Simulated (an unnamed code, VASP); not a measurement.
# The cost of calculations on Cu3B

The system is a crystal of composition Cu3B. A relaxation of cell and atoms at the r²SCAN level (8 atoms, 6×4×6 k mesh) took 3.1 min in the unnamed code, on 2 threads of an Arm Neoverse V2.

Starting cell: 8 atoms, space group Pmmn, edges of 3.986, 4.882 and 4.269 Å, angles of 90°, 10.38 Å³ per atom. Relaxation of cell and atoms, computed with the unnamed code. Settings: plane waves to 500 eV with PAW; a 6×4×6 k mesh; no spin polarisation. r²SCAN took 3.1 min on 2 threads of an Arm Neoverse V2. Result: relaxed volume 10.27 Å³/atom, no gap.

Starting cell: 8 atoms, space group Pmmn, edges of 4.166, 4.990 and 4.383 Å, angles of 90°, 11.39 Å³ per atom. Relaxation of cell and atoms, computed with VASP 6.6.1. Settings: plane waves to 600 eV with PAW (B, Cu); a 4×3×4 k mesh; no spin polarisation; PBE. Result: relaxed volume 10.64 Å³/atom, no gap.

The r²SCAN run was launched with `dft run input.yaml --threads 2 --pin off --max-ram 5120MiB --backend cpu --events-out ev --progress --plain --runs-dir out`.

Times are wall-clock times, each measured once on a shared host, where other jobs can slow it. The unnamed code was a development build of December 2026, and later builds may differ in speed. The results hold for the settings shown, and need not be converged.
